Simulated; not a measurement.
# Timings for PdAg: PBE, HSE06 and more

The system is a crystal of composition PdAg. A relaxation of cell and atoms at the HSE06 level (2 atoms, 5×5×4 k mesh) finished in 77 s, on one NVIDIA H100 GPU and 2 threads of an AMD EPYC 7R13 (Zen 3).

Starting cell: 2 atoms, space group P4/mmm, edges of 2.843, 2.843 and 4.075 Å, angles of 90°, 16.46 Å³ per atom. Relaxations of cell and atoms, computed with an electronic-structure code. Settings: plane waves to 420 eV with PAW; no spin polarisation.
- PBE (20×20×14 mesh): 1.8 min on 1 thread of an Arm Neoverse V1; relaxed volume 16.48 Å³/atom, no gap
- HF (5×5×4 mesh): 2.7 min on 2 threads of an Arm Neoverse V1; relaxed volume 19.91 Å³/atom, no gap
- HSE06 (5×5×4 mesh): 77 s on one NVIDIA H100 GPU and 2 threads of an AMD EPYC 7R13 (Zen 3); relaxed volume 16.36 Å³/atom, no gap
- PBE0 (5×5×4 mesh): 59 s on one NVIDIA H100 GPU and 2 threads of an AMD EPYC 7R13 (Zen 3); relaxed volume 16.37 Å³/atom, no gap
- PBEsol0 (5×5×4 mesh): 71 s on one NVIDIA H100 GPU and 2 threads of an AMD EPYC 7R13 (Zen 3); relaxed volume 15.67 Å³/atom, no gap

No ratio to PBE is drawn for HSE06, PBE0 or PBEsol0, since the runs differ in hardware and settings.

Starting cell: 2 atoms, space group Pm-3m, edges of 3.076 Å, angles of 90°, 14.55 Å³ per atom. Relaxation of cell and atoms, computed with an electronic-structure code. Settings: plane waves to 500 eV with PAW; a 6×6×6 k mesh; no spin polarisation. r²SCAN took 12 s on 1 thread of an Arm Neoverse V1. Result: relaxed volume 16.11 Å³/atom, no gap.

The r²SCAN run was launched with `dft run input.yaml --threads 1 --pin off --max-ram 2560MiB --backend cpu --events-out ev --progress --plain --runs-dir out`.

Each time is the wall time of a single run on a host shared with other jobs, which makes it rough. Other jobs may have used the GPU too. The times of the program are those of a development build of December 2026. Results belong to these settings; their convergence is not shown here.
